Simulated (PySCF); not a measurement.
# Timings for B2N2H4Cl2: revPBE and PBE0

B2N2H4Cl2 (SMILES NB(N)B(Cl)Cl) has 10 atoms, and is taken here as neutral and with spin multiplicity 1. A TDDFT calculation at the PBE0/def2-SVPD level (166 basis functions) finished in 18 s in PySCF, on 1 thread of an Arm Neoverse V1. Every run below took under a minute.

Neighbour distances: B–Cl 1.73 Å, B–N 1.40 to 1.41 Å, B–B 1.69 Å, N–H 1.00 to 1.01 Å. TDDFT calculations with polarisability, computed with PySCF 2.14.0 (with in-house routines). Settings: density fitting. Hardware for each run: 1 thread of an Arm Neoverse V1.
- revPBE (6-311+G(2d,p), 202 functions; 3 singlets and 5 triplets; Tamm–Dancoff): 28 s; lowest singlet excitation 3.69 eV, HOMO–LUMO gap 3.23 eV
- PBE0 (def2-SVPD, 166 functions; 6 singlets and 2 triplets): 18 s; lowest singlet excitation 4.46 eV, HOMO–LUMO gap 5.41 eV

No cost ratio is given, since the runs differ in settings.

Times are wall-clock times, each measured once on a host shared with other jobs, which makes it rough. Results belong to these settings; their convergence is not shown here.
